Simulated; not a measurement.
# What HF and r²SCAN cost for CHLiOSi

CHLiOSi (SMILES [Li][CH]=[Si]=O) has 5 atoms, and is taken here as neutral and with spin multiplicity 1. A run at the r²SCAN-D4/def2-SVP level (60 basis functions) needed 4.9 s, on 1 thread of an Intel Xeon at 2.5 GHz (Skylake/Cascade Lake). Every run below took under ten seconds.

Neighbour distances: Si–O 1.51 Å, Si–C 1.74 Å, Li–C 1.90 Å, C–H 1.10 Å. Single points, run with an electronic-structure code. Hardware for each run: 1 thread of an Intel Xeon at 2.5 GHz (Skylake/Cascade Lake).

| Method | Basis | Energy (hartree) | Wall time | Notes |
| --- | --- | --- | --- | --- |
| r²SCAN-D4 | def2-SVP (60 functions) | −410.60335 | 4.9 s | no search from other starts |
| HF | STO-3G (25 functions) | −404.56378 | 0.83 s |  |

No ratio is drawn from the two times, since the runs differ in settings. A busy host probably lengthened the run of r²SCAN-D4/def2-SVP.

The r²SCAN-D4/def2-SVP run was launched with `dft run input.yaml --threads 1 --pin off --max-ram 2610MiB --events-out events.jsonl --progress --plain --runs-dir runs`.

Times are wall-clock times, each measured once on a host shared with other jobs, which makes it rough. The times of the program are those of a development build of December 2026. Unless noted, its times include a search for a lower state from other starts. Results belong to these settings; their convergence is not shown here.
